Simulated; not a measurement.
# The cost of calculations on CH4BF3Si

CH4BF3Si (SMILES CB[Si](F)(F)F) has 10 atoms, and is taken here as neutral and with spin multiplicity 1. A run at the B3LYP/def2-SVP level (108 basis functions) finished in 30 s, on 1 thread of an Intel Xeon at 2.5 GHz (Skylake/Cascade Lake). Every run below took under a minute.

Neighbour distances include: Si–F 1.58 to 1.59 Å, B–Si 2.01 Å, B–C 1.54 Å, C–H 1.09 to 1.11 Å. Single points with forces, computed with an electronic-structure code. Settings: def2-SVP (108 functions). Hardware for each run: 1 thread of an Intel Xeon at 2.5 GHz (Skylake/Cascade Lake).

| Method | Energy (hartree) | HOMO–LUMO gap (eV) | Dipole (D) | Wall time |
| --- | --- | --- | --- | --- |
| HF | −651.92992 | 13.48 | 3.06 | 16 s |
| B3LYP | −654.19935 | 5.98 | 2.87 | 30 s |
| PBE0 | −653.68533 | 6.37 | 2.93 | 28 s |

With matching settings and hardware, PBE0 took about 1.7 times as long as HF.

The B3LYP run was launched with `dft run job.yaml --threads 1 --pin off --max-ram 2610MiB --events-out events.jsonl --progress --plain --runs-dir runs`.

Each time is the wall time of a single run on a shared host, where other jobs can slow it. The program was a development build of December 2026, and later builds may differ in speed. Unless noted, its times include a search for a lower state from other starts. Results belong to these settings; their convergence is not shown here.
